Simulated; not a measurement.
# How long does HSE06 take for Si70PN96?

The system is a supercell of composition Si70PN96 with a charge of −3 per cell. A run at the HSE06 level (167 atoms, 1×1×1 k mesh) needed 2.2 min, on 8 threads of an AMD EPYC 9R45 (Zen 5), building on an earlier run. Every run below took under five minutes.

Cell: 167 atoms, edges of 13.273, 13.273 and 11.705 Å, angles of 90°, 90° and 120°, 10.69 Å³ per atom. Single points with forces, computed with an electronic-structure code. Settings: a 1×1×1 k mesh; no spin polarisation.

| Method | Basis | Gap (eV) | Largest force (eV/Å) | Wall time | Hardware | Notes |
| --- | --- | --- | --- | --- | --- | --- |
| PBE | PAW (an earlier set), 420 eV | 3.15 | 0.016 | 6.1 s | 8 threads, AMD EPYC 9R45 (Zen 5) | started from an earlier run |
| r²SCAN | PAW (an earlier set), 500 eV | 3.69 | 0.473 | 14 s | 8 threads, AMD EPYC 9R45 (Zen 5) |  |
| HSE06 | PAW (an earlier set), 420 eV | 4.48 | 0.572 | 2.2 min | 8 threads, AMD EPYC 9R45 (Zen 5) | started from an earlier run; also populations and analysis of states |
| HSE06 | PAW (an earlier set), 420 eV | 4.48 | 0.572 | 34 s | 1 × NVIDIA H100 + 4 threads, AMD EPYC 7R13 (Zen 3) | started from an earlier run; also populations and analysis of states |

No ratio to PBE is drawn for r²SCAN, HSE06 (CPU) or HSE06 (GPU), since the runs differ in hardware or settings. The gap is 1.33 eV wider with HSE06 (CPU) than with PBE.

The HSE06 (CPU) run was launched with `dft run input.yaml --threads 8 --pin off --max-ram 19783MiB --backend cpu --events-out ev --progress --plain --runs-dir out`.

Times are wall-clock times, each measured once on a shared host, where other jobs can slow it. Other jobs may have used the GPU too. The times of the program are those of a development build of December 2026. Gaps lie between the cell's highest filled and lowest empty level on the k mesh. Results belong to these settings; their convergence is not shown here.
